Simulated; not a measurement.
The cost of calculations on B2Cl4F2

B2Cl4F2 (SMILES ClB(Cl)Cl.FB(F)Cl) has 8 atoms, and is taken here as neutral and with spin multiplicity 1. A run at the r²SCAN-D4/def2-SVP level (128 basis functions) took 0.84 s, on 2 threads of an AMD EPYC 9R45 (Zen 5).

Neighbour distances: B–Cl 1.69 to 1.74 Å, B–F 1.31 to 1.32 Å. No bond of normal length joins BClF2 and BCl3, which come within 2.91 Å. Single points, run with an electronic-structure code. Each one ran with 2 threads of an AMD EPYC 9R45 (Zen 5).

Method     Basis                     Energy (hartree)  HOMO–LUMO gap (eV)  Wall time  Notes
r²SCAN-D4  def2-SVP (128 functions)  −2089.48499       5.87                0.84 s     no search from other starts
HF         STO-3G (56 functions)     −2063.41034       –                   0.16 s

No cost ratio is given, since the runs differ in settings.

The r²SCAN-D4/def2-SVP run was launched with:
    dft run input.yaml --threads 2 --pin off --max-ram 6090MiB --events-out events.jsonl --progress --plain --runs-dir runs

Each time is the wall time of a single run on a host shared with other jobs, which makes it rough. The program was a development build of December 2026, and later builds may differ in speed. Unless noted, its times include a search for a lower state from other starts. Results belong to these settings; their convergence is not shown here.
